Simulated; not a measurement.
# Timings for CH5AlOSi: LDA, CCSD(T) and more

CH5AlOSi has 9 atoms, and is taken here as neutral and with spin multiplicity 1. A run at the CCSD(T)/def2-TZVPP level (216 basis functions) finished in 66 s, on 2 threads of an Arm Neoverse V2. Every run below took under five minutes.

Neighbour distances include: Al–Si 2.45 Å, Si–O 1.90 Å, Al–O 1.85 Å, Si–C 1.87 Å. Single points, run with an electronic-structure code. Each one ran with 2 threads of an Arm Neoverse V2.

| Method | Basis | Energy (hartree) | Correlation energy (hartree) | HOMO–LUMO gap (eV) | Dipole (D) | Wall time | Notes |
| --- | --- | --- | --- | --- | --- | --- | --- |
| LDA | def2-TZVPP (216 functions) | −645.16491 | – | 3.55 | – | 1.4 s |  |
| BLYP-D4 | def2-TZVPP (216 functions) | −648.28138 | – | 3.64 | – | 2.4 s |  |
| B97M-V | def2-TZVPP (216 functions) | −648.15207 | – | 4.02 | – | 12 s |  |
| r²SCAN-D4 | def2-TZVPP (216 functions) | −648.18566 | – | 3.99 | 1.70 | 6.5 s | also forces |
| HSE06-D4 | def2-TZVPP (216 functions) | −647.91696 | – | 4.70 | – | 3.8 s |  |
| LC-ωPBE | def2-TZVPP (216 functions) | −648.04845 | – | 10.09 | – | 3.2 s |  |
| PBE0-D4 | def2-TZVPP (216 functions) | −647.93586 | – | 5.47 | – | 3.3 s |  |
| B2PLYP | def2-TZVPP (216 functions) | −647.97294 | – | – | – | 6.5 s | 12 frozen orbitals |
| MP2 | def2-QZVPP (404 functions) | −647.19865 | −0.65474 | – | – | 21 s | 12 frozen orbitals |
| RPA@PBE | def2-TZVPP (216 functions) | −647.50979 | −1.04375 | – | – | 6.0 s | 12 frozen orbitals |
| CCSD(T) | def2-TZVPP (216 functions) | −647.19717 | −0.67483 | – | – | 66 s | 12 frozen orbitals |

On like hardware and at like settings, B2PLYP/def2-TZVPP took about 4.7 times as long as LDA/def2-TZVPP, RPA@PBE/def2-TZVPP about 4.3 times and CCSD(T)/def2-TZVPP about 47 times. No ratio to LDA/def2-TZVPP is drawn for r²SCAN-D4/def2-TZVPP or MP2/def2-QZVPP, since the runs differ in settings.

The CCSD(T)/def2-TZVPP run was launched with `dft run in.yaml --threads 2 --pin off --events-out ev --progress --plain --max-ram 4352MiB`.

Each time is the wall time of a single run on a shared host, where other jobs can slow it. The times of the program are those of a development build of December 2026. Unless noted, its times include a search for a lower state from other starts. Results belong to these settings; their convergence is not shown here.
